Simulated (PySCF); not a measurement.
# C6H9NO at 2 levels of theory: results, times and hardware

C6H9NO (SMILES CC#CCNC(C)=O) has 17 atoms, and is taken here as neutral and with spin multiplicity 1. An NMR calculation at the PBE0/pcSseg-1 level (181 basis functions) finished in 24 s in PySCF, on 1 thread of an Arm Neoverse V1.

Neighbour distances include: C–O 1.21 Å, C–N 1.35 to 1.45 Å, C–C 1.20 to 1.52 Å, N–H 1.01 Å. NMR calculations, run with PySCF 2.14.0 (with in-house routines). Settings: density fitting. Each one ran with 1 thread of an Arm Neoverse V1.

| Method | Basis | Mean C shielding (ppm) | Mean H shielding (ppm) | HOMO–LUMO gap (eV) | Wall time |
| --- | --- | --- | --- | --- | --- |
| B97-D | 6-31G* (130 functions) | 135.1 | 29.97 | 5.41 | 24 s |
| PBE0 | pcSseg-1 (181 functions) | 120.9 | 28.96 | 7.91 | 24 s |

No cost ratio is given, since the runs differ in settings.

Times are wall-clock times, each measured once on a host shared with other jobs, which makes it rough. The results hold for the settings shown, and need not be converged.
